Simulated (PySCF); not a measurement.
# What BLYP and B3LYP cost for DyO4

DyO4 has 5 atoms, and is taken here with a charge of −1 and with spin multiplicity 1. A run at the B3LYP level (89 basis functions) took 3.4 s in PySCF, on 2 threads of an Arm Neoverse V1, building on an earlier run. Every run below took under ten seconds.

Neighbour distances: Dy–O 2.14 Å, O–O 1.54 Å. Single points with forces, run with PySCF 2.14.0. Settings: Dy lcecp-1-SVP with ECP55, O def2-SVP (89 functions); density fitting; 9 f electrons in the core, outside the multiplicity; started from an earlier run. Each run used 2 threads of an Arm Neoverse V1.

| Method | Energy (hartree) | HOMO–LUMO gap (eV) | Wall time |
| --- | --- | --- | --- |
| BLYP | −337.67905 | 1.06 | 4.0 s |
| revPBE | −337.67749 | 1.22 | 3.9 s |
| r²SCAN | −337.58995 | 1.78 | 5.3 s |
| B3LYP | −337.72770 | 2.78 | 3.4 s |

No ratio to BLYP is drawn for r²SCAN or B3LYP, because of a start from an earlier run. The highest filled level lies above zero in at least one run, where the extra charge is then held only by the finite basis.

The B3LYP run was launched with `OMP_NUM_THREADS=2 python run.py`.

Each time is the wall time of a single run on a host shared with other jobs, which makes it rough. Results belong to these settings; their convergence is not shown here.
